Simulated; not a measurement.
# The cost of calculations on CH5AlBeSn

CH5AlBeSn has 9 atoms, and is taken here as neutral and with spin multiplicity 1. A run at the r²SCAN-D4/def2-SVP level (92 basis functions) took 5.4 s, on 1 thread of an Intel Xeon at 2.5 GHz (Skylake/Cascade Lake). Every run below took under ten seconds.

Neighbour distances include: Sn–C 2.03 Å, Al–C 2.03 Å, Be–Al 2.45 Å, Be–C 1.94 Å. Single points, run with an electronic-structure code. Each run used 1 thread of an Intel Xeon at 2.5 GHz (Skylake/Cascade Lake).

| Method | Basis | Energy (hartree) | Wall time | Notes |
| --- | --- | --- | --- | --- |
| r²SCAN-D4 | def2-SVP (92 functions) | −512.42341 | 5.4 s | no search from other starts; core potential |
| HF | STO-3G (51 functions) | −6256.99098 | 1.7 s |  |

No cost ratio is given, since the runs differ in settings.

The r²SCAN-D4/def2-SVP run was launched with `dft run input.yaml --threads 1 --pin off --max-ram 2610MiB --events-out events.jsonl --progress --plain --runs-dir runs`.

Each time is the wall time of a single run on a host shared with other jobs, which makes it rough. The times of the program are those of a development build of December 2026. Unless noted, its times include a search for a lower state from other starts. The results hold for the settings shown, and need not be converged.
